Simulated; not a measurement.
# Timings for Pb3SbS4: PBEsol and r²SCAN

The system is a crystal of composition Pb3SbS4. A run at the r²SCAN level (8 atoms, 6×6×2 k mesh) took 2.4 min, on 2 threads of an Intel Xeon at 2.5 GHz (Skylake/Cascade Lake). Every run below took under five minutes.

Cell: 8 atoms, space group Pm, edges of 4.212, 4.273 and 17.551 Å, angles of 90°, 93.6° and 90°, 39.41 Å³ per atom. Single points with forces, stress, Bader charges and fields on a grid, run with an electronic-structure code. Settings: a 6×6×2 k mesh; no spin polarisation. Each run used 2 threads of an Intel Xeon at 2.5 GHz (Skylake/Cascade Lake).
- PBEsol (plane waves to 420 eV with PAW): 93 s; no gap, pressure −2.1 GPa, largest force 0.476 eV/Å
- r²SCAN (plane waves to 500 eV with PAW): 2.4 min; no gap, pressure −1.0 GPa, largest force 0.390 eV/Å

No ratio is drawn from the two times, since the runs differ in settings.

The r²SCAN run was launched with `dft run input.yaml --threads 2 --pin off --max-ram 4096MiB --backend cpu --events-out ev --progress --plain --runs-dir out`.

Each time is the wall time of a single run on a shared host, where other jobs can slow it. The program was a development build of December 2026, and later builds may differ in speed. Results belong to these settings; their convergence is not shown here.
